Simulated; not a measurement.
# Y31BN32: results and run times by method

The system is a supercell of composition Y31BN32 with a charge of −1 per cell. A run at the HSE06 level (64 atoms, 1×1×1 shifted k mesh) finished in 56 s, on one NVIDIA GB300 GPU and 8 threads of an Arm Neoverse V2. Every run below took under a minute.

Cell: 64 atoms, edges of 9.713 Å, angles of 90°, 14.32 Å³ per atom. Single point with forces, populations and analysis of states, run with an electronic-structure code. Settings: plane waves to 420 eV with PAW; a 1×1×1 shifted k mesh; spin-polarised; symmetry off. HSE06 took 56 s on one NVIDIA GB300 GPU and 8 threads of an Arm Neoverse V2. Result: gap 0.31 eV, largest force 0.548 eV/Å, net moment 1.00 μB.

At one k point in this cell, the results of HSE06 may be off. The forces show that the atoms are well away from equilibrium.

Starting cell: 64 atoms, edges of 9.713 Å, angles of 90°, 14.32 Å³ per atom. Its atoms' positions may differ from those above. Relaxation of the atoms, computed with an electronic-structure code. Further output: populations. Settings: plane waves to 420 eV with PAW; a 1×1×1 shifted k mesh; spin-polarised; symmetry off. PBEsol took 30 s on one NVIDIA GB300 GPU and 8 threads of an Arm Neoverse V2. Result: gap 0.03 eV, net moment 0.57 μB.

The HSE06 run was launched with `dft run in.yaml --threads 8 --pin off --max-ram 118750MiB --runs-dir r --events-out ev --progress --plain --backend cuda --devices 0,`.

Each time is the wall time of a single run on a host shared with other jobs, which makes it rough. Other jobs may have used the GPU too. The program was a development build of December 2026, and later builds may differ in speed. With spin, its times can include a search for a lower state. Gaps lie between the cell's highest filled and lowest empty level on the k mesh. Some runs may not have reached the lowest state. The results hold for the settings shown, and need not be converged.
